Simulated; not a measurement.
Timings for InBNH3O: PBE0 and CCSD(T)

InBNH3O has 7 atoms, and is taken here as neutral and with spin multiplicity 1. A run at the CCSD(T)/def2-TZVP level (161 basis functions) finished in 73 s, on 2 threads of an Intel Xeon at 2.5 GHz (Skylake/Cascade Lake). Every run below took under five minutes.

Neighbour distances include: In–N 2.21 Å, B–O 1.41 Å, B–N 1.41 Å, O–H 0.97 Å. Single points, computed with an electronic-structure code. Settings: core potential. Each run used 2 threads of an Intel Xeon at 2.5 GHz (Skylake/Cascade Lake).

Method   Basis                       Energy (hartree)  Correlation energy (hartree)  HOMO–LUMO gap (eV)  Dipole (D)  Wall time  Notes
PBE0     def2-TZVPD (197 functions)  −346.76834        –                             5.11                0.86        11 s       also forces
CCSD(T)  def2-TZVP (161 functions)   −345.99112        −0.85183                      –                   –           73 s       7 frozen orbitals

No cost ratio is given, since the runs differ in settings.

The CCSD(T)/def2-TZVP run was launched with:
    dft run input.yaml --threads 2 --pin off --max-ram 4350MiB --events-out events.jsonl --progress --plain --runs-dir runs

Each time is the wall time of a single run on a shared host, where other jobs can slow it. The program was a development build of December 2026, and later builds may differ in speed. Unless noted, its times include a search for a lower state from other starts. Results belong to these settings; their convergence is not shown here.
